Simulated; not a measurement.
# The cost of calculations on CH3BI2

CH3BI2 (SMILES CB(I)I) has 7 atoms, and is taken here as neutral and with spin multiplicity 1. A run at the CCSD(T)/def2-TZVPP level (204 basis functions) took 88 s, on 4 threads of an AMD EPYC 9R14 (Zen 4). Every run below took under five minutes.

Neighbour distances: B–I 2.12 to 2.13 Å, B–C 1.55 Å, C–H 1.09 to 1.10 Å. Single points, computed with an electronic-structure code. Settings: core potential. Each one ran with 4 threads of an AMD EPYC 9R14 (Zen 4).

| Method | Basis | Energy (hartree) | Correlation energy (hartree) | HOMO–LUMO gap (eV) | Dipole (D) | Wall time | Notes |
| --- | --- | --- | --- | --- | --- | --- | --- |
| LDA | def2-TZVPP (204 functions) | −658.77135 | – | 3.44 | – | 0.85 s |  |
| revPBE-D4 | def2-TZVPP (204 functions) | −660.34438 | – | 3.53 | – | 1.1 s |  |
| B97M-V | def2-TZVPP (204 functions) | −660.24646 | – | 4.12 | – | 4.4 s |  |
| r²SCAN-D4 | def2-TZVPP (204 functions) | −660.45605 | – | 4.01 | 1.30 | 2.5 s | also forces |
| HSE06-D4 | def2-TZVPP (204 functions) | −660.20410 | – | 4.67 | – | 1.9 s |  |
| PBE0-D4 | def2-TZVPP (204 functions) | −660.21180 | – | 5.43 | – | 1.8 s |  |
| ωB97X-V | def2-TZVPP (204 functions) | −660.22128 | – | 9.74 | – | 3.9 s |  |
| B2PLYP | def2-TZVPP (204 functions) | −659.86440 | – | – | – | 3.2 s | 10 frozen orbitals |
| MP2 | def2-QZVPP (368 functions) | −659.34127 | −1.63233 | – | – | 7.5 s | 10 frozen orbitals |
| RPA@PBE | def2-TZVPP (204 functions) | −659.36268 | −1.70000 | – | – | 3.3 s | 10 frozen orbitals |
| CCSD(T) | def2-TZVPP (204 functions) | −658.96777 | −1.26385 | – | – | 88 s | 10 frozen orbitals |

At the same numerical settings on the same kind of machine, B2PLYP/def2-TZVPP took about 2.7 times as long as revPBE-D4/def2-TZVPP, RPA@PBE/def2-TZVPP about 2.9 times and CCSD(T)/def2-TZVPP about 76 times. No ratio to revPBE-D4/def2-TZVPP is drawn for r²SCAN-D4/def2-TZVPP or MP2/def2-QZVPP, since the runs differ in settings.

The CCSD(T)/def2-TZVPP run was launched with `dft run in.yaml --threads 4 --pin off --events-out ev --progress --plain --max-ram 10444MiB`.

Times are wall-clock times, each measured once on a shared host, where other jobs can slow it. The program was a development build of December 2026, and later builds may differ in speed. Unless noted, its times include a search for a lower state from other starts. Results belong to these settings; their convergence is not shown here.
